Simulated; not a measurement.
# AlSi7H16: results and run times by method

AlSi7H16 has 24 atoms, and is taken here with a charge of −1 and with spin multiplicity 3, which need not be its ground state. A run at the PBE0-D4/def2-SVP level (224 basis functions) finished in 11 s, on 4 threads of an AMD EPYC 9B45 (Zen 5). Every run below took under a minute.

Neighbour distances: Si–Si 2.35 to 2.36 Å, Al–Si 2.50 Å, Si–H 1.51 to 1.53 Å, Al–H 1.63 Å. Single points, run with an electronic-structure code. Settings: def2-SVP (224 functions); unrestricted; no search from other starts. Hardware for each run: 4 threads of an AMD EPYC 9B45 (Zen 5).

| Method | Energy (hartree) | Wall time | Notes |
| --- | --- | --- | --- |
| PBE-D4 | −2276.52947 | 4.9 s | started from an earlier run |
| PBE0-D4 | −2276.76190 | 11 s |  |

No cost ratio is given, since the runs differ in settings. The highest filled level lies above zero in at least one run, where the extra charge is then held only by the finite basis.

The PBE0-D4 run was launched with `dft run in.yaml --threads 4 --pin off --events-out ev --progress --plain --max-ram 6963MiB`.

Times are wall-clock times, each measured once on a host shared with other jobs, which makes it rough. The times of the program are those of a development build of December 2026. Results belong to these settings; their convergence is not shown here.
